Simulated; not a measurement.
# The cost of calculations on CuO

The system is a periodic cell of composition CuO. A relaxation of cell and atoms at the r²SCAN level (2 atoms, 11×11×11 k mesh) needed 4.3 min, on 2 threads of an Arm Neoverse V1. Every run below took under five minutes.

Starting cell: 2 atoms, edges of 2.993 Å, angles of 60°, 9.48 Å³ per atom. Relaxations of cell and atoms, run with an electronic-structure code. Settings: an 11×11×11 k mesh; no spin polarisation. Each run used 2 threads of an Arm Neoverse V1.

| Method | Basis | Relaxed volume (Å³/atom) | Gap (eV) | Wall time |
| --- | --- | --- | --- | --- |
| PBE | PAW, 420 eV | 9.56 | none | 2.4 min |
| PBEsol-D3(BJ) | PAW, 420 eV | 8.89 | none | 2.4 min |
| r²SCAN | PAW, 500 eV | 9.18 | none | 4.3 min |

No ratio to PBE is drawn for r²SCAN, since the runs differ in settings.

The r²SCAN run was launched with `dft run input.yaml --threads 2 --pin off --max-ram 5632MiB --backend cpu --events-out ev --progress --plain --runs-dir out`.

Each time is the wall time of a single run on a shared host, where other jobs can slow it. The times of the program are those of a development build of December 2026. The results hold for the settings shown, and need not be converged.
